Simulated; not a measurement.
# Timings for CH2NaPSn: HF and r²SCAN

CH2NaPSn (SMILES [Na][PH]1=[Sn]=[CH]1) has 6 atoms, and is taken here as neutral and with spin multiplicity 1. A run at the r²SCAN-D4/def2-SVP level (83 basis functions) finished in 1.9 s, on 2 threads of an Arm Neoverse V2. Every run below took under ten seconds.

Neighbour distances include: Sn–P 2.51 Å, Sn–C 2.03 Å, Na–P 2.57 Å, C–P 1.79 Å. Single points, run with an electronic-structure code. Each one ran with 2 threads of an Arm Neoverse V2.

| Method | Basis | Energy (hartree) | Wall time | Notes |
| --- | --- | --- | --- | --- |
| r²SCAN-D4 | def2-SVP (83 functions) | −757.01137 | 1.9 s | no search from other starts; core potential |
| HF | STO-3G (52 functions) | −6498.49931 | 0.40 s |  |

No ratio is drawn from the two times, since the runs differ in settings.

The r²SCAN-D4/def2-SVP run was launched with `dft run input.yaml --threads 2 --pin off --max-ram 4350MiB --events-out events.jsonl --progress --plain --runs-dir runs`.

Each time is the wall time of a single run on a host shared with other jobs, which makes it rough. The program was a development build of December 2026, and later builds may differ in speed. Unless noted, its times include a search for a lower state from other starts. Results belong to these settings; their convergence is not shown here.
